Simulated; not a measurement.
# How long does HSE06 take for Zr3N2O3?

The system is a crystal of composition Zr3N2O3. A run at the HSE06 level (16 atoms, 4×4×2 k mesh) finished in 1.7 min, on one NVIDIA H100 GPU and 2 threads of an AMD EPYC 7R13 (Zen 3). Every run below took under five minutes.

Cell: 16 atoms, space group Cmcm, edges of 5.693, 5.693 and 10.647 Å, angles of 90°, 90° and 138.3°, 14.33 Å³ per atom. Single points with forces, stress, bands on a path and fields on a grid, run with an electronic-structure code. Settings: no spin polarisation. Hardware for each run: one NVIDIA H100 GPU and 2 threads of an AMD EPYC 7R13 (Zen 3).

| Method | Basis | k mesh | Gap (eV) | Pressure (GPa) | Largest force (eV/Å) | Wall time |
| --- | --- | --- | --- | --- | --- | --- |
| PBE | PAW, 420 eV | 8×8×4 | 2.81 | 2.2 | 0.081 | 20 s |
| r²SCAN | PAW, 500 eV | 8×8×4 | 3.26 | 0.0 | 0.003 | 9.6 s |
| HSE06 | PAW, 420 eV | 4×4×2 | 4.08 | −2.1 | 0.126 | 1.7 min |
| PBE0 | PAW, 420 eV | 4×4×2 | 4.82 | −2.0 | 0.121 | 1.7 min |

No ratio to PBE is drawn for r²SCAN, HSE06 or PBE0, since the runs differ in settings.

Starting cell: 16 atoms, space group Cmcm, edges of 5.716, 5.716 and 10.694 Å, angles of 90°, 90° and 138.4°, 14.51 Å³ per atom. Relaxation of cell and atoms, run with an electronic-structure code. Settings: plane waves to 500 eV with PAW; a 6×6×2 k mesh; no spin polarisation. r²SCAN took 18 s on one NVIDIA H100 GPU and 2 threads of an AMD EPYC 7R13 (Zen 3). Result: relaxed volume 14.33 Å³/atom, gap 3.29 eV.

Each time is the wall time of a single run on a shared host, where other jobs can slow it. Other jobs may have used the GPU too. The program was a development build of December 2026, and later builds may differ in speed. Gaps are read on the k mesh, which can miss the band edges. Results belong to these settings; their convergence is not shown here.
